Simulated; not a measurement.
# Timings for BaYbSnBr: PBE and r²SCAN

The system is a crystal of composition BaYbSnBr. A run at the r²SCAN level (4 atoms, 8×8×6 k mesh) finished in 55 s, on 1 thread of an Intel Xeon at 2.7 GHz. Every run below took under five minutes.

Cell: 4 atoms, space group P4/mmm, edges of 4.590, 4.590 and 6.888 Å, angles of 90°, 36.28 Å³ per atom. Single points with forces and stress, run with an electronic-structure code. Settings: an 8×8×6 k mesh; no spin polarisation. Hardware for each run: 1 thread of an Intel Xeon at 2.7 GHz.
- PBE (plane waves to 420 eV with PAW; also bands on a path, DOS, Bader charges, populations and fields on a grid): 80 s; no gap, pressure 0.0 GPa
- r²SCAN (plane waves to 500 eV with PAW): 55 s; no gap, pressure −0.5 GPa

No ratio is drawn from the two times, since the runs differ in settings.

The r²SCAN run was launched with `dft run input.yaml --threads 1 --pin off --max-ram 2560MiB --backend cpu --events-out ev --progress --plain --runs-dir out`.

Each time is the wall time of a single run on a host shared with other jobs, which makes it rough. The program was a development build of December 2026, and later builds may differ in speed. Results belong to these settings; their convergence is not shown here.
